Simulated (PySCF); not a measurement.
How long does PBE0 take for C5H12OSi?

C5H12OSi (SMILES C1COCC[SiH2]C1) has 19 atoms, and is taken here as neutral and with spin multiplicity 1. An NMR calculation at the PBE0/cc-pVDZ level (162 basis functions) needed 19 s in PySCF, on 1 thread of an Arm Neoverse V1. Every run below took under a minute.

Neighbour distances include: Si–C 1.91 Å, C–O 1.41 to 1.42 Å, C–C 1.52 to 1.53 Å, Si–H 1.46 to 1.47 Å. NMR calculations, computed with PySCF 2.14.0 (with in-house routines). Settings: density fitting. Each run used 1 thread of an Arm Neoverse V1.

Method     Basis                     Mean C shielding (ppm)  Mean H shielding (ppm)  HOMO–LUMO gap (eV)  Wall time  Notes
CAM-B3LYP  pcSseg-1 (186 functions)  143.4                   29.17                   11.19               33 s       continuum solvent, dichloromethane
PBE0       cc-pVDZ (162 functions)   158.7                   29.18                   8.94                19 s

No cost ratio is given, since the runs differ in settings.

Times are wall-clock times, each measured once on a shared host, where other jobs can slow it. Results belong to these settings; their convergence is not shown here.
